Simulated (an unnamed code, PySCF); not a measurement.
# The cost of calculations on C5H7F3

C5H7F3 (SMILES CC1CC1C(F)(F)F) has 15 atoms, and is taken here as neutral and with spin multiplicity 1. A run at the CCSD(T)/def2-SVP level (147 basis functions) finished in 2.3 min in the unnamed code, on 2 threads of an Intel Xeon at 2.5 GHz (Skylake/Cascade Lake).

Neighbour distances: C–F 1.34 Å, C–C 1.49 to 1.51 Å, C–H 1.09 to 1.10 Å. Single points, run with the unnamed code. Hardware for each run: 2 threads of an Intel Xeon at 2.5 GHz (Skylake/Cascade Lake).

| Method | Basis | Energy (hartree) | Correlation energy (hartree) | Wall time | Notes |
| --- | --- | --- | --- | --- | --- |
| MP2 | def2-TZVPP (346 functions) | −493.50064 | −1.57596 | 48 s | 8 frozen orbitals |
| CCSD(T) | def2-SVP (147 functions) | −492.66456 | −1.32233 | 2.3 min | 8 frozen orbitals |

No ratio is drawn from the two times, since the runs differ in settings.

Another geometry was used too. Neighbour distances: C–F 1.34 Å, C–C 1.49 to 1.50 Å, C–H 1.09 to 1.10 Å. NMR calculation, run with PySCF 2.14.0 (with in-house routines). Settings: pcSseg-1 (171 functions); density fitting; continuum solvent, chloroform; WP04. Result: mean C shielding 130.9 ppm, mean H shielding 30.50 ppm, HOMO–LUMO gap 9.79 eV.

Another geometry was used too. Neighbour distances: C–F 1.34 to 1.35 Å, C–C 1.50 to 1.51 Å, C–H 1.08 to 1.09 Å. Single point, computed with the unnamed code. Settings: def2-SVP (147 functions); no search from other starts. r²SCAN-D4 took 4.2 s on 2 threads of an Intel Xeon at 2.5 GHz (Skylake/Cascade Lake). Result: energy −493.65320 hartree, HOMO–LUMO gap 8.84 eV.

The CCSD(T)/def2-SVP run was launched with `dft run input.yaml --threads 2 --pin off --max-ram 5220MiB --events-out events.jsonl --progress --plain --runs-dir runs`.

Each time is the wall time of a single run on a host shared with other jobs, which makes it rough. The unnamed code was a development build of December 2026, and later builds may differ in speed. Unless noted, its times include a search for a lower state from other starts. Results belong to these settings; their convergence is not shown here.
